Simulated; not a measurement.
How long does CCSD(T) take for C5H9ClOSi?

C5H9ClOSi (SMILES C[Si]1(Cl)C=COCC1) has 17 atoms, and is taken here as neutral and with spin multiplicity 1. A run at the CCSD(T)/def2-SVP level (165 basis functions) took 71 s, on 4 threads of an Arm Neoverse V1.

Neighbour distances include: Si–Cl 2.11 Å, Si–C 1.84 to 1.88 Å, C–O 1.35 to 1.43 Å, C–C 1.35 to 1.53 Å. Single points, run with an electronic-structure code. Each run used 4 threads of an Arm Neoverse V1.

Method   Basis                       Energy (hartree)  Correlation energy (hartree)  Wall time  Notes
MP2      def2-TZVPP (396 functions)  −1019.43432       −1.37035                      18 s       16 frozen orbitals
CCSD(T)  def2-SVP (165 functions)    −1018.69814       −1.20112                      71 s       16 frozen orbitals

No cost ratio is given, since the runs differ in settings.

Another geometry was used too. Neighbour distances include: Si–Cl 2.04 Å, Si–C 1.87 to 1.91 Å, C–O 1.34 to 1.42 Å, C–C 1.34 to 1.52 Å. Single point, run with an electronic-structure code. Settings: def2-SVP (165 functions); no search from other starts. r²SCAN-D4 took 3.3 s on 4 threads of an Arm Neoverse V1. Result: energy −1020.27946 hartree.

The CCSD(T)/def2-SVP run was launched with:
    dft run input.yaml --threads 4 --pin off --max-ram 7830MiB --events-out events.jsonl --progress --plain --runs-dir runs

Times are wall-clock times, each measured once on a host shared with other jobs, which makes it rough. The times of the program are those of a development build of December 2026. Unless noted, its times include a search for a lower state from other starts. Results belong to these settings; their convergence is not shown here.
